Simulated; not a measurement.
# Timings for Ti6B12O: PBE, r²SCAN and more

The system is a supercell of composition Ti6B12O. A run at the r²SCAN level (19 atoms, 4×4×3 k mesh) finished in 14 s, on 4 threads of an Intel Xeon Platinum 8488C (Sapphire Rapids). Every run below took under a minute.

Cell: 19 atoms, edges of 5.251, 5.251 and 6.448 Å, angles of 90°, 90° and 120°, 8.10 Å³ per atom. Single points with forces, computed with an electronic-structure code. Settings: no spin polarisation. Hardware for each run: 4 threads of an Intel Xeon Platinum 8488C (Sapphire Rapids).
- PBE (plane waves to 420 eV with PAW (an earlier set); 7×7×5 mesh): 30 s; no gap, largest force 0.073 eV/Å
- PBEsol (plane waves to 420 eV with PAW (an earlier set); 4×4×3 mesh): 6.8 s; no gap, largest force 0.144 eV/Å
- r²SCAN (plane waves to 500 eV with PAW (an earlier set); 4×4×3 mesh): 14 s; no gap, largest force 0.299 eV/Å

No ratio to PBE is drawn for r²SCAN, since the runs differ in settings.

The r²SCAN run was launched with `dft run input.yaml --threads 4 --pin off --max-ram 9420MiB --backend cpu --events-out ev --progress --plain --runs-dir out`.

Times are wall-clock times, each measured once on a host shared with other jobs, which makes it rough. The times of the program are those of a development build of December 2026. The results hold for the settings shown, and need not be converged.
